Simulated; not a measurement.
# The cost of calculations on CSbSi2

CSbSi2 (SMILES [Si-]#[Si][C]#[Sb]) has 4 atoms, and is taken here with a charge of −1 and with spin multiplicity 1. A run at the r²SCAN-D4/def2-SVPD level (100 basis functions) needed 4.5 s, on 1 thread of an Arm Neoverse V1.

Neighbour distances: C–Sb 1.93 Å, Si–Si 2.12 Å, Si–C 1.75 Å. Single points, run with an electronic-structure code. Each run used 1 thread of an Arm Neoverse V1.
- r²SCAN-D4 (def2-SVPD, 100 functions; no search from other starts; core potential): 4.5 s; energy −857.08169 hartree, HOMO–LUMO gap 1.38 eV
- HF (STO-3G, 50 functions): 7.8 s; energy −6859.54362 hartree

No cost ratio is given, since the runs differ in settings.

The r²SCAN-D4/def2-SVPD run was launched with `dft run input.yaml --threads 1 --pin off --max-ram 2610MiB --events-out events.jsonl --progress --plain --runs-dir runs`.

Times are wall-clock times, each measured once on a host shared with other jobs, which makes it rough. The program was a development build of December 2026, and later builds may differ in speed. Unless noted, its times include a search for a lower state from other starts. Results belong to these settings; their convergence is not shown here.
